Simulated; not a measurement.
The cost of calculations on C6H8BCl

C6H8BCl (SMILES C=C(Cl)C1BC=CC1) has 16 atoms, and is taken here as neutral and with spin multiplicity 1. A run at the r²SCAN-D4/def2-SVP level (156 basis functions) took 2.4 s, on 4 threads of an Arm Neoverse V1. Every run below took under ten seconds.

Neighbour distances include: C–Cl 1.74 Å, C–C 1.32 to 1.55 Å, B–C 1.53 to 1.60 Å, C–H 1.08 to 1.09 Å. Single points, computed with an electronic-structure code. Each one ran with 4 threads of an Arm Neoverse V1.

Method     Basis                     Energy (hartree)  Wall time  Notes
r²SCAN-D4  def2-SVP (156 functions)  −717.93810        2.4 s      no search from other starts
HF         STO-3G (52 functions)     −707.99380        0.24 s

No cost ratio is given, since the runs differ in settings.

The r²SCAN-D4/def2-SVP run was launched with:
    dft run input.yaml --threads 4 --pin off --max-ram 7830MiB --events-out events.jsonl --progress --plain --runs-dir runs

Times are wall-clock times, each measured once on a host shared with other jobs, which makes it rough. The times of the program are those of a development build of December 2026. Unless noted, its times include a search for a lower state from other starts. Results belong to these settings; their convergence is not shown here.
